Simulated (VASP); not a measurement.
# How long does r²SCAN take for KLiW4O12?

The system is a crystal of composition KLiW4O12. A run at the r²SCAN level (18 atoms, 6×6×5 k mesh) took 11 min in VASP, with 4 MPI ranks on an Intel Xeon Platinum 8488C (Sapphire Rapids).

Cell: 18 atoms, space group P4/mmm, edges of 5.540, 5.540 and 7.837 Å, angles of 90°, 13.36 Å³ per atom. Single points with forces, stress and field gradients, run with VASP 6.6.1. Settings: plane waves to 520 eV with PAW (K_sv, Li_sv, O, W_sv); no spin polarisation.

| Method | k mesh | Gap (eV) | Largest force (eV/Å) | Wall time | Hardware |
| --- | --- | --- | --- | --- | --- |
| PBE | 6×6×4 | none | 0.186 | 14 min | 1 MPI rank, AMD EPYC (Zen 5) |
| r²SCAN | 6×6×5 | none | 0.196 | 11 min | 4 MPI ranks, Intel Xeon Platinum 8488C (Sapphire Rapids) |

No cost ratio is given, since the runs differ in hardware and settings. The time of r²SCAN includes a first step with PBE, which took 3.6 min.

Each step of the r²SCAN run was launched with `mpirun -np 4 vasp_std > vasp.out`.

Times are wall-clock times, each measured once on a host shared with other jobs, which makes it rough. The results hold for the settings shown, and need not be converged.
